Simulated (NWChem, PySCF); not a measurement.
# How long does MP2 take for BAsNH5?

BAsNH5 (SMILES NB[AsH2]) has 8 atoms, and is taken here as neutral and with spin multiplicity 1. A run at the MP2/aug-cc-pVDZ level (127 basis functions) finished in 33 s in PySCF, on 1 thread of an Arm Neoverse V1.

Neighbour distances include: B–As 2.04 Å, B–N 1.38 Å, As–H 1.50 to 1.51 Å, N–H 1.01 Å. Single points with forces, run with NWChem 7.3.0. Each run used 1 thread of an Intel Xeon Platinum 8488C (Sapphire Rapids).
- HF (def2-TZVP, 140 functions): energy −2316.30843 hartree, HOMO–LUMO gap 12.48 eV, dipole 2.33 D
- B3LYP (6-31G*, 75 functions; Cartesian functions): energy −2318.27206 hartree, HOMO–LUMO gap 6.54 eV, dipole 2.67 D

The geometry is the same as above. Single point, computed with PySCF 2.14.0. Settings: aug-cc-pVDZ (127 functions). MP2 (11 frozen orbitals) took 33 s on 1 thread of an Arm Neoverse V1. Result: energy −2316.67272 hartree, correlation energy −0.41426 hartree.

The MP2/aug-cc-pVDZ run was launched with `OMP_NUM_THREADS=1 python input.py`.

Times are wall-clock times, each measured once on a shared host, where other jobs can slow it. Results belong to these settings; their convergence is not shown here.
